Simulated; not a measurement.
# Timings for SnSi2H2ClF: HF and r²SCAN

SnSi2H2ClF has 7 atoms, and is taken here as neutral and with spin multiplicity 1. A run at the r²SCAN-D4/def2-SVP level (104 basis functions) took 2.9 s, on 2 threads of an Intel Xeon Platinum 8259CL (Cascade Lake). Every run below took under ten seconds.

Neighbour distances include: Sn–Cl 2.38 Å, Sn–Si 2.68 Å, Si–Si 2.30 Å, Si–F 1.64 Å. No bond of normal length joins SnSi2HClF and H, which come within 2.24 Å. Single points, computed with an electronic-structure code. Each one ran with 2 threads of an Intel Xeon Platinum 8259CL (Cascade Lake).
- r²SCAN-D4 (def2-SVP, 104 functions; no search from other starts; core potential): 2.9 s; energy −1354.07386 hartree, HOMO–LUMO gap 1.07 eV
- HF (STO-3G, 61 functions): 1.5 s; energy −7088.19450 hartree

No ratio is drawn from the two times, since the runs differ in settings.

The r²SCAN-D4/def2-SVP run was launched with `dft run input.yaml --threads 2 --pin off --max-ram 4350MiB --events-out events.jsonl --progress --plain --runs-dir runs`.

Times are wall-clock times, each measured once on a host shared with other jobs, which makes it rough. The program was a development build of December 2026, and later builds may differ in speed. Unless noted, its times include a search for a lower state from other starts. The results hold for the settings shown, and need not be converged.
